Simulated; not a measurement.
# The cost of calculations on Li3H4

Li3H4 has 7 atoms, and is taken here with a charge of −1 and with spin multiplicity 1. A run at the CCSD(T)/def2-TZVPD level (87 basis functions) finished in 1.4 s, on 4 threads of an Arm Neoverse V2, building on an earlier run. Every run below took under ten seconds.

Neighbour distances: Li–Li 2.81 to 3.04 Å, Li–H 1.71 to 1.72 Å, H–H 0.75 Å. No bond of normal length joins Li3H2 and H2, which come within 2.06 Å. Single points, computed with an electronic-structure code. Settings: def2-TZVPD (87 functions). Each one ran with 4 threads of an Arm Neoverse V2.
- PBE-D4 (no search from other starts; started from an earlier run): 0.50 s; energy −24.84290 hartree, HOMO–LUMO gap 0.43 eV
- r²SCAN-D4 (no search from other starts; started from an earlier run): 1.0 s; energy −24.89618 hartree, HOMO–LUMO gap 0.48 eV
- PBE0-D4: 0.60 s; energy −24.85738 hartree, HOMO–LUMO gap 1.06 eV
- CCSD(T) (no frozen orbitals; no search from other starts; started from an earlier run): 1.4 s; energy −24.84943 hartree, correlation energy −0.24062 hartree

No ratio to PBE-D4 is drawn for r²SCAN-D4, PBE0-D4 or CCSD(T), because of different settings or a start from an earlier run. The highest filled level lies above zero in at least one run, where the extra charge is then held only by the finite basis.

The CCSD(T) run was launched with `dft run in.yaml --threads 4 --pin off --events-out ev --progress --plain --max-ram 3916MiB`.

Times are wall-clock times, each measured once on a host shared with other jobs, which makes it rough. The times of the program are those of a development build of December 2026. Unless noted, its times include a search for a lower state from other starts. The results hold for the settings shown, and need not be converged.
